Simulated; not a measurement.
# CH3NaO2 at 3 levels of theory: results, times and hardware

CH3NaO2 has 7 atoms, and is taken here as neutral and with spin multiplicity 1. A run at the CCSD(T)/def2-TZVP level (143 basis functions) needed 46 s, on 1 thread of an Intel Xeon Platinum 8488C (Sapphire Rapids). Every run below took under a minute.

Neighbour distances include: Na–O 2.10 to 2.17 Å, Na–C 2.62 Å, C–O 1.30 to 1.55 Å, O–H 0.97 Å. Single points, run with an electronic-structure code. Hardware for each run: 1 thread of an Intel Xeon Platinum 8488C (Sapphire Rapids).

| Method | Basis | Energy (hartree) | Correlation energy (hartree) | HOMO–LUMO gap (eV) | Dipole (D) | Wall time | Notes |
| --- | --- | --- | --- | --- | --- | --- | --- |
| PBE0 | def2-TZVPD (179 functions) | −352.44834 | – | 4.28 | 5.83 | 6.9 s | also forces |
| CCSD(T) | def2-TZVP (143 functions) | −352.15512 | −0.86818 | – | – | 46 s | 4 frozen orbitals |

No ratio is drawn from the two times, since the runs differ in settings.

Another geometry was used too. Neighbour distances include: Na–O 1.88 to 2.08 Å, Na–C 2.40 Å, C–O 1.30 to 1.51 Å, O–H 0.96 Å. Single point, computed with an electronic-structure code. Settings: def2-SVP (72 functions); no search from other starts. r²SCAN-D4 took 1.4 s on 1 thread of an Intel Xeon Platinum 8488C (Sapphire Rapids). Result: energy −352.33210 hartree.

The CCSD(T)/def2-TZVP run was launched with `dft run input.yaml --threads 1 --pin off --max-ram 2610MiB --events-out events.jsonl --progress --plain --runs-dir runs`.

Each time is the wall time of a single run on a host shared with other jobs, which makes it rough. The times of the program are those of a development build of December 2026. Unless noted, its times include a search for a lower state from other starts. Results belong to these settings; their convergence is not shown here.
